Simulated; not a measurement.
# Timings for Si11HO24: PBE, HSE06 and more

The system is a supercell of composition Si11HO24 with a charge of −3 per cell. A run at the HSE06 level (36 atoms, 1×1×1 shifted k mesh) needed 12 s, on 8 threads of an Intel Xeon 6975P-C (Granite Rapids), building on an earlier run. Every run below took under a minute.

Cell: 36 atoms, edges of 7.454, 7.454 and 10.042 Å, angles of 70.3°, 70.3° and 71.4°, 13.36 Å³ per atom. Single points with forces, run with an electronic-structure code. Settings: a 1×1×1 shifted k mesh; no spin polarisation. Hardware for each run: 8 threads of an Intel Xeon 6975P-C (Granite Rapids).
- LDA (plane waves to 420 eV with PAW (an earlier set)): 1.7 s; gap 3.51 eV, largest force 0.627 eV/Å
- PBE (plane waves to 550 eV with PAW (an earlier set)): 2.9 s; gap 3.68 eV, largest force 0.029 eV/Å
- r²SCAN (plane waves to 500 eV with PAW (an earlier set)): 3.2 s; gap 4.22 eV, largest force 0.603 eV/Å
- HSE06 (plane waves to 420 eV with PAW (an earlier set); started from an earlier run; also populations and analysis of states): 12 s; gap 5.34 eV, largest force 0.858 eV/Å

No ratio to PBE is drawn for r²SCAN or HSE06, since the runs differ in settings. The gap is 1.83 eV wider with HSE06 than with LDA.

The HSE06 run was launched with `dft run input.yaml --threads 8 --pin off --max-ram 19783MiB --backend cpu --events-out ev --progress --plain --runs-dir out`.

Times are wall-clock times, each measured once on a host shared with other jobs, which makes it rough. The times of the program are those of a development build of December 2026. Gaps lie between the cell's highest filled and lowest empty level on the k mesh. The 1×1×1 mesh is coarse, and a denser one would cost more. The results hold for the settings shown, and need not be converged.
